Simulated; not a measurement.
# C3HFSe: results and run times by method

C3HFSe (SMILES FC#CC=[Se]) has 6 atoms, and is taken here as neutral and with spin multiplicity 1. A run at the r²SCAN-D4/def2-SVP level (93 basis functions) took 2.4 s, on 1 thread of an Arm Neoverse V1.

Neighbour distances: C–Se 1.77 Å, C–F 1.28 Å, C–C 1.21 to 1.39 Å, C–H 1.09 Å. Single points, run with an electronic-structure code. Each one ran with 1 thread of an Arm Neoverse V1.
- r²SCAN-D4 (def2-SVP, 93 functions; no search from other starts): 2.4 s; energy −2615.61262 hartree
- HF (STO-3G, 39 functions): 0.28 s; energy −2584.23250 hartree

No ratio is drawn from the two times, since the runs differ in settings.

The r²SCAN-D4/def2-SVP run was launched with `dft run input.yaml --threads 1 --pin off --max-ram 2610MiB --events-out events.jsonl --progress --plain --runs-dir runs`.

Times are wall-clock times, each measured once on a shared host, where other jobs can slow it. The times of the program are those of a development build of December 2026. Unless noted, its times include a search for a lower state from other starts. Results belong to these settings; their convergence is not shown here.
